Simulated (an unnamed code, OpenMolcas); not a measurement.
# C2HFS at 15 levels of theory: results, times and hardware

C2HFS (SMILES FC#CS) has 5 atoms, and is taken here as neutral and with spin multiplicity 1. A run at the CCSD(T)/def2-TZVPP level (149 basis functions) needed 15 s in the unnamed code, on 2 threads of an Arm Neoverse V2.

Neighbour distances: C–S 1.68 Å, C–F 1.27 Å, C–C 1.20 Å, S–H 1.35 Å. Single points, run with the unnamed code. Each one ran with 2 threads of an Arm Neoverse V2.

| Method | Basis | Energy (hartree) | Correlation energy (hartree) | HOMO–LUMO gap (eV) | Dipole (D) | Wall time | Notes |
| --- | --- | --- | --- | --- | --- | --- | --- |
| LDA | def2-TZVPP (149 functions) | −572.12340 | – | 4.60 | – | 0.65 s |  |
| revPBE-D4 | def2-TZVPP (149 functions) | −574.71319 | – | 4.62 | – | 1.0 s |  |
| B97M-V | def2-TZVPP (149 functions) | −574.68619 | – | 5.15 | – | 3.7 s |  |
| r²SCAN-D4 | def2-TZVPP (149 functions) | −574.70879 | – | 5.12 | 0.86 | 2.3 s | also forces |
| HSE06-D4 | def2-TZVPP (149 functions) | −574.48354 | – | 6.02 | – | 1.4 s |  |
| LC-ωPBE | def2-TZVPP (149 functions) | −574.59106 | – | 11.79 | – | 1.1 s |  |
| PBE0-D4 | def2-TZVPP (149 functions) | −574.49900 | – | 6.80 | – | 1.2 s |  |
| B2PLYP | def2-TZVPP (149 functions) | −574.58037 | – | – | – | 2.3 s | 8 frozen orbitals |
| MP2 | def2-QZVPP (271 functions) | −574.05548 | −0.77479 | – | – | 5.5 s | 8 frozen orbitals |
| RPA@PBE | def2-TZVPP (149 functions) | −574.33456 | −1.11961 | – | – | 2.1 s | 8 frozen orbitals |
| CCSD(T) | def2-TZVPP (149 functions) | −574.03085 | −0.76874 | – | – | 15 s | 8 frozen orbitals |

On like hardware and at like settings, B2PLYP/def2-TZVPP took about 2.3 times as long as revPBE-D4/def2-TZVPP, RPA@PBE/def2-TZVPP about 2.1 times and CCSD(T)/def2-TZVPP about 15 times. No ratio to revPBE-D4/def2-TZVPP is drawn for r²SCAN-D4/def2-TZVPP or MP2/def2-QZVPP, since the runs differ in settings.

Another geometry was used too. Neighbour distances: C–S 1.69 Å, C–F 1.29 Å, C–C 1.20 Å, S–H 1.34 Å. Single points, computed with OpenMolcas 26.06. Hardware for each run: 1 thread of an Arm Neoverse V2.

| Method | Basis | Energy (hartree) | Correlation energy (hartree) | HOMO–LUMO gap (eV) | Dipole (D) | Notes |
| --- | --- | --- | --- | --- | --- | --- |
| SVWN5 | def2-TZVP (136 functions) | −572.13327 | – | 4.60 | 0.94 | also forces |
| TPSS | cc-pVTZ (138 functions) | −574.86339 | – | 4.92 | 0.84 | also forces |
| HF | def2-SVP (65 functions) | −572.90713 | – | 13.65 | 1.19 | also forces |
| PBE0 | def2-SVP (65 functions) | −574.14859 | – | 7.05 | 1.04 | also forces |
| MP2 | def2-SVP (65 functions) | −573.46824 | −0.56111 | – | – | 8 frozen orbitals |

The CCSD(T)/def2-TZVPP run was launched with `dft run in.yaml --threads 2 --pin off --events-out ev --progress --plain --max-ram 4352MiB`.

Times are wall-clock times, each measured once on a host shared with other jobs, which makes it rough. The times of the unnamed code are those of a development build of December 2026. Unless noted, its times include a search for a lower state from other starts. The results hold for the settings shown, and need not be converged.
